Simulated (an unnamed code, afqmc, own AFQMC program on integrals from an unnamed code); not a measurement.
# What PBE cost for ReO2Cl

ReO2Cl has 4 atoms, and is taken here as neutral and with spin multiplicity 1.

Neighbour distances: Re–Cl 2.23 Å, Re–O 1.68 Å. Single points, computed with the unnamed code. Settings: core potential.

| Method | Basis | Energy (hartree) | Correlation energy (hartree) | Wall time | Hardware | Notes |
| --- | --- | --- | --- | --- | --- | --- |
| PBE | def2-TZVP (139 functions) | −688.85164 | – | 16 s | 1 thread, AMD EPYC 7R13 (Zen 3) | unrestricted |
| r²SCAN | def2-TZVP (139 functions) | −689.07202 | – | 36 s | 1 thread, AMD EPYC 7R13 (Zen 3) | unrestricted |
| HF | def2-TZVP (139 functions) | −686.86749 | – | 6.0 s | 1 × NVIDIA H100 + 1 thread, AMD EPYC 7R13 (Zen 3) | unrestricted |
| B3LYP | def2-TZVP (139 functions) | −689.15861 | – | 14 s | 1 thread, AMD EPYC 7R13 (Zen 3) | unrestricted |
| PBE0 | def2-TZVP (139 functions) | −688.79238 | – | 21 s | 1 thread, AMD EPYC 7R13 (Zen 3) | unrestricted |
| ωB97M-V | def2-TZVP (139 functions) | −688.95446 | – | 60 s | 1 thread, AMD EPYC 7R13 (Zen 3) | unrestricted |
| B2PLYP | def2-TZVP (139 functions) | −688.70365 | – | 36 s | 1 thread, AMD EPYC 7R13 (Zen 3) | 11 frozen orbitals; unrestricted |
| CCSD(T) | def2-TZVPP (160 functions) | −687.87078 | −0.99838 | 3.4 s | 1 × NVIDIA H100 + 1 thread, AMD EPYC 7R13 (Zen 3) | 11 frozen orbitals |
| CCSD(T) | def2-QZVPP (272 functions) | −687.95833 | −1.06488 | 6.5 s | 1 × NVIDIA H100 + 1 thread, AMD EPYC 7R13 (Zen 3) | 11 frozen orbitals |

No ratio to PBE/def2-TZVP is drawn for the higher levels, because of different hardware or settings or searches for a lower state. ⟨S²⟩ of the unrestricted determinant reaches 0.62, against 0.00 for a pure spin state.

The geometry is the same as above. Single point, run with afqmc (an in-house AFQMC program). Settings: def2-TZVP (139 functions); 26 correlated electrons; integrals made beforehand. AFQMC/CISD (phaseless, with the CISD trial state; statistical error 0.81 millihartree) result: energy −687.83543 hartree.

Neighbour distances at the start: Re–Cl 2.12 Å, Re–O 1.66 Å. Geometry optimisation, run with the unnamed code. Settings: def2-SVP (78 functions); core potential. PBE0 took 8.0 s on one NVIDIA H100 GPU and 1 thread of an AMD EPYC 7R13 (Zen 3). Result: energy −688.42958 hartree, dipole 1.73 D.

The AFQMC/CISD/def2-TZVP run was launched with `afqmc ham --method phaseless --trial cisd --walkers 1400 --populations 20 --least-time 60 --time-step 0.005 --steps-per-block 50 --equilibration-blocks 28 --max-blocks 4000 --target-error 0.0003 --factor-cut 1e-05 --seed 3474 --release-times 0.24,0.48,0.8,1.2 --release-step 0.04 --release-every 5 --taylor-order 6`.

Times are wall-clock times, each measured once on a host shared with other jobs, which makes it rough. Other jobs may have used the GPU too. The times of the unnamed code are those of a development build of December 2026. Unless noted, its times include a search for a lower state from other starts. Results belong to these settings; their convergence is not shown here.
